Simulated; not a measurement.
# What PBE and PBE-QIDH cost for C3H12NO3SiTa

C3H12NO3SiTa has 21 atoms, and is taken here as neutral and with spin multiplicity 3, which need not be its ground state. A run at the PBE-QIDH/def2-TZVP level (366 basis functions) finished in 53 s, on 4 threads of an Arm Neoverse V1, building on an earlier run. Every run below took under five minutes.

Neighbour distances include: Ta–O 1.91 Å, Ta–N 1.99 Å, Si–N 1.75 Å, Si–C 1.88 Å. Single points, computed with an electronic-structure code. Settings: def2-TZVP (366 functions); unrestricted; no search from other starts; core potential; started from an earlier run. Each run used 4 threads of an Arm Neoverse V1.

| Method | Energy (hartree) | Wall time | Notes |
| --- | --- | --- | --- |
| PBE-D4 | −748.26200 | 15 s |  |
| r²SCAN-D4 | −748.64025 | 34 s |  |
| CAM-B3LYP-D4 | −748.64447 | 2.1 min |  |
| PBE0-D4 | −748.25925 | 49 s |  |
| PBE-QIDH | −747.97953 | 53 s | 12 frozen orbitals |

No ratio to PBE-D4 is drawn for the higher levels, because of a start from an earlier run.

The PBE-QIDH run was launched with `dft run in.yaml --threads 4 --pin off --events-out ev --progress --plain --max-ram 6963MiB`.

Times are wall-clock times, each measured once on a shared host, where other jobs can slow it. The times of the program are those of a development build of December 2026. The results hold for the settings shown, and need not be converged.
